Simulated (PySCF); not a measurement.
The cost of calculations on C4H8BNO3

C4H8BNO3 (SMILES COC1=CC=[O+][BH-](N)O1) has 17 atoms, and is taken here as neutral and with spin multiplicity 1. An NMR calculation at the HSE06/6-311G** level (210 basis functions) needed 64 s in PySCF, on 1 thread of an Arm Neoverse V1. Every run below took under five minutes.

Neighbour distances include: C–O 1.26 to 1.42 Å, B–O 1.54 to 1.59 Å, C–C 1.37 to 1.41 Å, B–N 1.46 Å. NMR calculations, computed with PySCF 2.14.0 (with in-house routines). Settings: density fitting. Hardware for each run: 1 thread of an Arm Neoverse V1.

Method  Basis                     Mean C shielding (ppm)  Mean H shielding (ppm)  HOMO–LUMO gap (eV)  Wall time  Notes
BP86    MINI (53 functions)       120.8                   26.53                   2.35                6.3 s      continuum solvent, cyclohexane
HSE06   6-311G** (210 functions)  64.8                    28.25                   4.28                64 s
PBE0    pcSseg-1 (193 functions)  60.5                    27.85                   5.07                37 s       also field gradients and fields on a grid

No ratio to BP86/MINI is drawn for HSE06/6-311G** or PBE0/pcSseg-1, since the runs differ in settings.

Each time is the wall time of a single run on a host shared with other jobs, which makes it rough. The results hold for the settings shown, and need not be converged.
